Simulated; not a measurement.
C4H5Li: results and run times by method

C4H5Li (SMILES C=[C]1[Li-][C+]1C) has 10 atoms, and is taken here as neutral and with spin multiplicity 1. A run at the r²SCAN-D4/def2-SVP level (90 basis functions) finished in 1.9 s, on 2 threads of an Arm Neoverse V1. Every run below took under ten seconds.

Neighbour distances: C–C 1.29 to 1.51 Å, Li–C 1.91 to 2.24 Å, C–H 1.08 to 1.09 Å. Single points, computed with an electronic-structure code. Each one ran with 2 threads of an Arm Neoverse V1.

Method     Basis                    Energy (hartree)  Wall time  Notes
r²SCAN-D4  def2-SVP (90 functions)  −162.65912        1.9 s      no search from other starts
HF         STO-3G (30 functions)    −159.75086        0.14 s

No cost ratio is given, since the runs differ in settings.

The r²SCAN-D4/def2-SVP run was launched with:
    dft run input.yaml --threads 2 --pin off --max-ram 4350MiB --events-out events.jsonl --progress --plain --runs-dir runs

Times are wall-clock times, each measured once on a shared host, where other jobs can slow it. The times of the program are those of a development build of December 2026. Unless noted, its times include a search for a lower state from other starts. The results hold for the settings shown, and need not be converged.
